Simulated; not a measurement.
How long does CCSD(T) take for Al2SiNH7?

Al2SiNH7 has 11 atoms, and is taken here as neutral and with spin multiplicity 1. A run at the CCSD(T)/def2-SVP level (103 basis functions) needed 2.6 s, on 2 threads of an Intel Xeon 6975P-C (Granite Rapids).

Neighbour distances include: Al–Si 2.47 Å, Al–Al 2.56 Å, Si–N 1.77 Å, Al–N 1.81 Å. Single points, run with an electronic-structure code. Hardware for each run: 2 threads of an Intel Xeon 6975P-C (Granite Rapids).

Method   Basis                       Energy (hartree)  Correlation energy (hartree)  Wall time  Notes
MP2      def2-TZVPP (255 functions)  −831.90090        −0.51436                      3.6 s      16 frozen orbitals
CCSD(T)  def2-SVP (103 functions)    −831.52688        −0.48298                      2.6 s      16 frozen orbitals

No cost ratio is given, since the runs differ in settings.

Another geometry was used too. Neighbour distances include: Al–Si 2.43 Å, Al–Al 2.62 Å, Si–N 1.77 Å, Al–N 1.80 Å. Single point, run with an electronic-structure code. Settings: def2-SVP (103 functions); no search from other starts. r²SCAN-D4 took 1.0 s on 2 threads of an Intel Xeon 6975P-C (Granite Rapids). Result: energy −832.93962 hartree, HOMO–LUMO gap 3.97 eV.

The CCSD(T)/def2-SVP run was launched with:
    dft run input.yaml --threads 2 --pin off --max-ram 4350MiB --events-out events.jsonl --progress --plain --runs-dir runs

Each time is the wall time of a single run on a host shared with other jobs, which makes it rough. The times of the program are those of a development build of December 2026. Unless noted, its times include a search for a lower state from other starts. The results hold for the settings shown, and need not be converged.
